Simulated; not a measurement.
# AlSiPH8 at 12 levels of theory: results, times and hardware

AlSiPH8 has 11 atoms, and is taken here as neutral and with spin multiplicity 1. A run at the CCSD(T)/def2-TZVPP level (238 basis functions) finished in 34 s, on 4 threads of an Arm Neoverse V2.

Neighbour distances include: Al–P 2.48 Å, Al–Si 2.60 Å, P–H 1.42 Å, Si–H 1.49 Å. The geometry comes from a search for a transition state. Single points, computed with an electronic-structure code. Each one ran with 4 threads of an Arm Neoverse V2.

| Method | Basis | Energy (hartree) | Correlation energy (hartree) | HOMO–LUMO gap (eV) | Wall time | Notes |
| --- | --- | --- | --- | --- | --- | --- |
| BLYP-D4 | def2-TZVPP (238 functions) | −878.03820 | – | – | 1.4 s |  |
| PBE-D4 | def2-TZVPP (238 functions) | −877.58912 | – | – | 1.5 s |  |
| B97M-V | def2-TZVPP (238 functions) | −877.83039 | – | – | 6.5 s |  |
| r²SCAN-D4 | def2-TZVPP (238 functions) | −877.96065 | – | – | 3.1 s |  |
| HF | STO-3G (35 functions) | −866.04018 | – | – | 0.10 s |  |
| B3LYP-D4 | def2-TZVPP (238 functions) | −878.12781 | – | – | 1.9 s |  |
| PBE0-D4 | def2-TZVPP (238 functions) | −877.67251 | – | 5.09 | 2.0 s |  |
| ωB97M-V | def2-TZVPP (238 functions) | −877.93901 | – | – | 6.0 s |  |
| PBE-QIDH | def2-TZVPP (238 functions) | −877.39900 | – | – | 3.5 s | 15 frozen orbitals |
| MP2 | def2-QZVPP (450 functions) | −876.65378 | −0.45154 | – | 13 s | 15 frozen orbitals |
| RPA@PBE | def2-TZVPP (238 functions) | −876.96315 | −0.83780 | – | 3.1 s | 15 frozen orbitals |
| CCSD(T) | def2-TZVPP (238 functions) | −876.68174 | −0.50607 | – | 34 s | 15 frozen orbitals |

With matching settings and hardware, PBE-QIDH/def2-TZVPP took about 2.3 times as long as PBE-D4/def2-TZVPP, RPA@PBE/def2-TZVPP about 2.0 times and CCSD(T)/def2-TZVPP about 23 times. No ratio to PBE-D4/def2-TZVPP is drawn for MP2/def2-QZVPP, since the runs differ in settings.

The CCSD(T)/def2-TZVPP run was launched with `dft run in.yaml --threads 4 --pin off --events-out ev --progress --plain --max-ram 9574MiB`.

Times are wall-clock times, each measured once on a host shared with other jobs, which makes it rough. The program was a development build of December 2026, and later builds may differ in speed. Unless noted, its times include a search for a lower state from other starts. Results belong to these settings; their convergence is not shown here.
